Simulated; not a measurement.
# AlSiN2HCl at 2 levels of theory: results, times and hardware

AlSiN2HCl (SMILES [Si]#[N+][N-][AlH][Cl]) has 6 atoms, and is taken here as neutral and with spin multiplicity 2. A run at the r²SCAN-D4/def2-SVP level (87 basis functions) needed 2.2 s, on 2 threads of an Intel Xeon 6975P-C (Granite Rapids). Every run below took under ten seconds.

Neighbour distances include: Al–Cl 2.03 Å, Si–N 1.62 Å, Al–N 1.76 Å, N–N 1.26 Å. Single points, run with an electronic-structure code. Settings: unrestricted. Each run used 2 threads of an Intel Xeon 6975P-C (Granite Rapids).
- r²SCAN-D4 (def2-SVP, 87 functions; no search from other starts): 2.2 s; energy −1101.70597 hartree
- HF (STO-3G, 38 functions): 1.4 s; energy −1087.28614 hartree

No ratio is drawn from the two times, since the runs differ in settings. ⟨S²⟩ of the unrestricted determinant reaches 1.28, against 0.75 for a pure spin state.

The r²SCAN-D4/def2-SVP run was launched with `dft run input.yaml --threads 2 --pin off --max-ram 4350MiB --events-out events.jsonl --progress --plain --runs-dir runs`.

Each time is the wall time of a single run on a host shared with other jobs, which makes it rough. The times of the program are those of a development build of December 2026. Unless noted, its times include a search for a lower state from other starts. Results belong to these settings; their convergence is not shown here.
